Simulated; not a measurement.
# What PBEsol and r²SCAN cost for Mo2HO6

The system is a periodic cell of composition Mo2HO6. A run at the r²SCAN level (9 atoms, 8×8×4 k mesh) needed 13 min, on 2 threads of an Arm Neoverse N1.

Cell: 9 atoms, space group P1, edges of 3.812, 3.850 and 8.153 Å, angles of 77.1°, 88.9° and 89.5°, 12.95 Å³ per atom. Single points with forces, stress, Bader charges, populations and fields on a grid, run with an electronic-structure code. Settings: an 8×8×4 k mesh; spin-polarised. Hardware for each run: 2 threads of an Arm Neoverse N1.

| Method | Basis | Gap (eV) | Pressure (GPa) | Largest force (eV/Å) | Net moment (μB) | Wall time |
| --- | --- | --- | --- | --- | --- | --- |
| PBEsol | PAW, 420 eV | none | −11.3 | 1.602 | 0.07 | 5.8 min |
| r²SCAN | PAW, 500 eV | none | −11.3 | 1.715 | 0.20 | 13 min |

No ratio is drawn from the two times, since the runs differ in settings. The forces show that the atoms are well away from equilibrium.

The r²SCAN run was launched with `dft run input.yaml --threads 2 --pin off --max-ram 4096MiB --backend cpu --events-out ev --progress --plain --runs-dir out`.

Each time is the wall time of a single run on a host shared with other jobs, which makes it rough. The times of the program are those of a development build of December 2026. With spin, its times can include a search for a lower state. Results belong to these settings; their convergence is not shown here.
